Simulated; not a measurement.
Timings for MgGa16As16: PBE, HSE06 and more

The system is a supercell of composition MgGa16As16 with a charge of +2 per cell. A run at the HSE06 level (33 atoms, 1×1×1 shifted k mesh) needed 1.7 min, on 8 threads of an Intel Xeon Platinum 8375C (Ice Lake), building on an earlier run.

Cell: 33 atoms, edges of 9.812 Å, angles of 109.5°, 22.04 Å³ per atom. Single points with forces, run with an electronic-structure code. Settings: a 1×1×1 shifted k mesh; no spin polarisation. Each run used 8 threads of an Intel Xeon Platinum 8375C (Ice Lake).

Method  Basis                         Gap (eV)  Largest force (eV/Å)  Wall time  Notes
PBE     PAW (an earlier set), 550 eV  1.74      0.004                 12 s
r²SCAN  PAW (an earlier set), 500 eV  2.15      0.098                 17 s
HSE06   PAW (an earlier set), 420 eV  –         0.065                 1.7 min    started from an earlier run; also populations and analysis of states

No ratio to PBE is drawn for r²SCAN or HSE06, since the runs differ in settings. At one k point in this cell, the results of HSE06 may be off.

The HSE06 run was launched with:
    dft run input.yaml --threads 8 --pin off --max-ram 18841MiB --backend cpu --events-out ev --progress --plain --runs-dir out

Times are wall-clock times, each measured once on a shared host, where other jobs can slow it. The program was a development build of December 2026, and later builds may differ in speed. Gaps lie between the cell's highest filled and lowest empty level on the k mesh. The 1×1×1 mesh is coarse, and a denser one would cost more. Results belong to these settings; their convergence is not shown here.
